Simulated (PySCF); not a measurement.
# C3H6O2 at 2 levels of theory: results, times and hardware

C3H6O2 has 11 atoms, and is taken here with a charge of −1 and with spin multiplicity 2. A run at the PBE0-D3(BJ)/ma-def2-TZVP level (211 basis functions) needed 29 s in PySCF, on 1 thread of an Arm Neoverse N1.

Neighbour distances: C–O 1.20 to 1.42 Å, C–C 1.51 Å, C–H 1.08 to 1.09 Å. Single points, run with PySCF 2.14.0 (with in-house routines). Settings: ma-def2-TZVP (211 functions); unrestricted; density fitting. Hardware for each run: 1 thread of an Arm Neoverse N1.

| Method | Energy (hartree) | Wall time |
| --- | --- | --- |
| M06-L | −268.41366 | 3.1 min |
| PBE0-D3(BJ) | −268.17010 | 29 s |

No cost ratio is given, since the runs differ in settings. The highest filled level lies above zero in at least one run, where the extra charge is then held only by the finite basis.

Each time is the wall time of a single run on a shared host, where other jobs can slow it. Results belong to these settings; their convergence is not shown here.
